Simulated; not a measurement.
Timings for C2H2B2: PBE, B3LYP and more

C2H2B2 (SMILES B1C2=C1B2) has 6 atoms, and is taken here as neutral and with spin multiplicity 1. A geometry optimisation at the B3LYP-D4/def2-TZVPP level (152 basis functions) finished in 8.2 s, on 4 threads of an Intel Xeon Platinum 8488C (Sapphire Rapids). Every run below took under five minutes.

Neighbour distances at the start: C–C 1.52 Å, B–C 1.49 Å, B–H 1.20 Å. Geometry optimisations, computed with an electronic-structure code.

Method     Basis                       Energy (hartree)  Wall time  Hardware
PBE-D4     def2-SVP (66 functions)     −126.71378        1.5 s      2 threads, Intel Xeon 6975P-C (Granite Rapids)
r²SCAN-D4  def2-TZVPP (152 functions)  −126.95450        8.0 s      4 threads, Intel Xeon Platinum 8488C (Sapphire Rapids)
HF         6-31G* (64 functions)       −126.15541        2.2 s      2 threads, Intel Xeon 6975P-C (Granite Rapids)
B3LYP-D4   def2-TZVPP (152 functions)  −127.05007        8.2 s      4 threads, Intel Xeon Platinum 8488C (Sapphire Rapids)
PBE0-D4    def2-TZVPP (152 functions)  −126.86875        8.5 s      4 threads, Arm Neoverse V2

No ratio to PBE-D4/def2-SVP is drawn for r²SCAN-D4/def2-TZVPP, B3LYP-D4/def2-TZVPP or PBE0-D4/def2-TZVPP, since the runs differ in hardware and settings.

Neighbour distances at the start: C–C 1.44 Å, B–C 1.44 Å, B–H 1.18 Å. Geometry optimisation, computed with an electronic-structure code. Settings: cc-pVTZ. CCSD(T) (4 frozen orbitals) took 3.3 min on 8 threads of an Arm Neoverse N1. Result: energy −126.71809 hartree, correlation energy −0.52465 hartree.

The B3LYP-D4/def2-TZVPP run was launched with:
    dft run input.yaml --threads 4 --pin off --max-ram 10240MiB --backend cpu --events-out ev --progress --plain --runs-dir out

Each time is the wall time of a single run on a host shared with other jobs, which makes it rough. The times of the program are those of a development build of December 2026. Unless noted, its times include a search for a lower state from other starts. The results hold for the settings shown, and need not be converged.
